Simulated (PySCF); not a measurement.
# CH3NO2S: results and run times by method

CH3NO2S (SMILES NO.O=C=S) has 8 atoms, and is taken here as neutral and with spin multiplicity 1. An NMR calculation at the PBE0/pcSseg-2 level (229 basis functions) took 26 s in PySCF, on 1 thread of an Arm Neoverse V1.

Neighbour distances include: C–S 1.56 Å, N–O 1.41 Å, C–O 1.16 Å, O–H 0.96 Å. No bond of normal length joins NH3O and COS, which come within 2.14 Å. TDDFT calculation with polarisability, computed with PySCF 2.14.0 (with in-house routines). Settings: def2-SVPD (137 functions); density fitting. CAM-B3LYP (6 singlets and 2 triplets) took 13 s on 1 thread of an Arm Neoverse V1. Result: lowest singlet excitation 5.41 eV, HOMO–LUMO gap 9.17 eV.

The geometry is the same as above. NMR calculation with field gradients, run with PySCF 2.14.0 (with in-house routines). Settings: pcSseg-2 (229 functions); density fitting. PBE0 took 26 s on 1 thread of an Arm Neoverse V1. Result: mean C shielding 17.2 ppm, mean H shielding 27.28 ppm, HOMO–LUMO gap 6.61 eV.

Times are wall-clock times, each measured once on a shared host, where other jobs can slow it. The results hold for the settings shown, and need not be converged.
